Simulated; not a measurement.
# Timings for MgGa16As16: PBE, HSE06 and more

The system is a supercell of composition MgGa16As16 with a charge of +1 per cell. A run at the HSE06 level (33 atoms, 1×1×1 shifted k mesh) needed 4.6 min, on 8 threads of an Intel Xeon Platinum 8375C (Ice Lake), building on an earlier run. Every run below took under five minutes.

Cell: 33 atoms, edges of 9.812 Å, angles of 109.5°, 22.04 Å³ per atom. Single points with forces, run with an electronic-structure code. Settings: a 1×1×1 shifted k mesh; spin-polarised; total moment held. Each run used 8 threads of an Intel Xeon Platinum 8375C (Ice Lake).

| Method | Basis | Gap (eV) | Largest force (eV/Å) | Net moment (μB) | Wall time | Notes |
| --- | --- | --- | --- | --- | --- | --- |
| LDA | PAW (an earlier set), 420 eV | 0.07 | 0.065 | 1.00 | 16 s |  |
| PBE | PAW (an earlier set), 550 eV | 0.11 | 0.007 | 1.00 | 25 s |  |
| r²SCAN | PAW (an earlier set), 500 eV | 0.21 | 0.054 | 1.00 | 33 s |  |
| HSE06 | PAW (an earlier set), 420 eV | – | 0.047 | – | 4.6 min | started from an earlier run; also populations, field gradients and analysis of states |

No ratio to PBE is drawn for r²SCAN or HSE06, since the runs differ in settings. At one k point in this cell, the results of HSE06 may be off.

The HSE06 run was launched with `dft run input.yaml --threads 8 --pin off --max-ram 18841MiB --backend cpu --events-out ev --progress --plain --runs-dir out`.

Each time is the wall time of a single run on a shared host, where other jobs can slow it. The program was a development build of December 2026, and later builds may differ in speed. With spin, its times can include a search for a lower state. Gaps lie between the cell's highest filled and lowest empty level on the k mesh. The 1×1×1 mesh is coarse, and a denser one would cost more. Results belong to these settings; their convergence is not shown here.
